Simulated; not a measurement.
MgGeH3F at 6 levels of theory: results, times and hardware

MgGeH3F has 6 atoms, and is taken here as neutral and with spin multiplicity 1. A run at the CCSD(T)/def2-TZVPP level (153 basis functions) finished in 47 s, on 2 threads of an Arm Neoverse V1. Every run below took under a minute.

Neighbour distances: Ge–F 1.75 Å, Ge–H 1.53 Å. No bond of normal length joins GeH3F and Mg, which come within 3.59 Å. Single points, computed with an electronic-structure code. Settings: def2-TZVPP (153 functions). Each run used 2 threads of an Arm Neoverse V1.

Method     Energy (hartree)  Correlation energy (hartree)  HOMO–LUMO gap (eV)  Wall time  Notes
PBE-D4     −2378.24758       –                             –                   1.4 s
r²SCAN-D4  −2378.70037       –                             –                   3.4 s
B3LYP-D4   −2378.86773       –                             –                   2.3 s
PBE0-D4    −2378.32123       –                             4.42                2.1 s
ωB97M-V    −2378.62552       –                             –                   8.5 s
CCSD(T)    −2376.97953       −0.75245                      –                   47 s       11 frozen orbitals

With matching settings and hardware, r²SCAN-D4 took about 2.4 times as long as PBE-D4, ωB97M-V about 5.9 times and CCSD(T) about 32 times.

The CCSD(T) run was launched with:
    dft run in.yaml --threads 2 --pin off --events-out ev --progress --plain --max-ram 4352MiB

Each time is the wall time of a single run on a shared host, where other jobs can slow it. The program was a development build of December 2026, and later builds may differ in speed. Unless noted, its times include a search for a lower state from other starts. The results hold for the settings shown, and need not be converged.
